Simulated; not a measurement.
# C58H42Si2 at 6 levels of theory: results, times and hardware

C58H42Si2 (SMILES C[Si](C)(C)C#CC#Cc1ccc(C#Cc2ccc(C#Cc3ccc(C#Cc4ccc(C#Cc5ccc(C#Cc6ccc(C#C[Si](C)(C)C)cc6)cc5)cc4)cc3)cc2)cc1) has 102 atoms, and is taken here as neutral and with spin multiplicity 1. A run at the RPA@PBE/def2-SVP level (1058 basis functions) finished in 19 s, on one NVIDIA H100 GPU and 11 threads of an AMD EPYC 7R13 (Zen 3), building on an earlier run.

Neighbour distances: Si–C 1.85 to 1.89 Å, C–C 1.23 to 1.42 Å, C–H 1.10 to 1.11 Å. Single points, run with an electronic-structure code. Settings: no search from other starts. Each one ran with one NVIDIA H100 GPU and 11 threads of an AMD EPYC 7R13 (Zen 3).

| Method | Basis | Energy (hartree) | Correlation energy (hartree) | HOMO–LUMO gap (eV) | Dipole (D) | Wall time | Notes |
| --- | --- | --- | --- | --- | --- | --- | --- |
| PBE-D4 | def2-TZVP (2124 functions) | −2811.90015 | – | 1.74 | – | 14 s | density fitting; started from an earlier run |
| r²SCAN-D4 | def2-TZVP (2124 functions) | −2813.64150 | – | 1.89 | 0.82 | 17 s | density fitting; started from an earlier run; also forces |
| HF | STO-3G (350 functions) | −2764.67142 | – | 8.76 | – | 2.5 s |  |
| PBE0-D4 | def2-TZVP (2124 functions) | −2812.09546 | – | 3.03 | 0.72 | 20 s | density fitting; started from an earlier run; also forces |
| MP2 | def2-SVP (1058 functions) | −2804.23585 | −7.68727 | – | – | 35 s | 68 frozen orbitals; started from an earlier run |
| RPA@PBE | def2-SVP (1058 functions) | −2808.02428 | −11.91212 | – | – | 19 s | 68 frozen orbitals; started from an earlier run |

No ratio to PBE-D4/def2-TZVP is drawn for the higher levels, since the runs differ in settings.

The RPA@PBE/def2-SVP run was launched with `dft run in.yaml --threads 11 --pin off --events-out ev --progress --plain --max-ram 110592MiB --backend cuda --devices 0, --max-vram 75GiB`.

Times are wall-clock times, each measured once on a shared host, where other jobs can slow it. The program was a development build of December 2026, and later builds may differ in speed. The results hold for the settings shown, and need not be converged.
